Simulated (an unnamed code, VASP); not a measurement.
# What PBE and r²SCAN0 cost for Li

The system is a crystal of composition Li. A run at the r²SCAN0 level (1 atom, 6×6×6 k mesh) needed 8.5 min in VASP, with 1 MPI rank on an Intel Xeon Platinum 8259CL (Cascade Lake).

Cell: 1 atom, space group Fm-3m, edges of 3.095 Å, angles of 60°, 20.96 Å³ per atom. Single points, computed with VASP 6.6.1. Settings: no spin polarisation.
- PBE (plane waves to 520 eV with PAW (Li_sv); 21×21×21 mesh): 31 s with 1 MPI rank on an Intel Xeon Platinum 8259CL (Cascade Lake); no gap
- r²SCAN (plane waves to 520 eV with PAW (Li_sv); 6×6×6 mesh): 13 s with 1 MPI rank on an Intel Xeon 6975P-C (Granite Rapids); no gap
- r²SCAN0 (plane waves to 720 eV with PAW (Li_sv); 6×6×6 mesh): 8.5 min with 1 MPI rank on an Intel Xeon Platinum 8259CL (Cascade Lake); no gap, pressure 0.0 GPa

No ratio to PBE is drawn for r²SCAN or r²SCAN0, since the runs differ in hardware or settings. The times of r²SCAN and r²SCAN0 include a first step with PBE, which took 1.7 s and 6.4 s.

Starting cell: 4 atoms, space group P6_3/mmc, edges of 3.126, 3.126 and 10.211 Å, angles of 90°, 90° and 120°, 21.61 Å³ per atom. Relaxations of cell and atoms, computed with the unnamed code. Settings: a 12×12×3 k mesh; no spin polarisation.
- RPBE (plane waves to 420 eV with PAW (another set)): relaxed volume 21.06 Å³/atom, no gap
- r²SCAN (plane waves to 500 eV with PAW (another set)): relaxed volume 21.00 Å³/atom, no gap

Each step of the r²SCAN0 run was launched with `mpirun -np 1 vasp_std > vasp.out`.

Times are wall-clock times, each measured once on a shared host, where other jobs can slow it. The unnamed code was a development build of December 2026. Results belong to these settings; their convergence is not shown here.
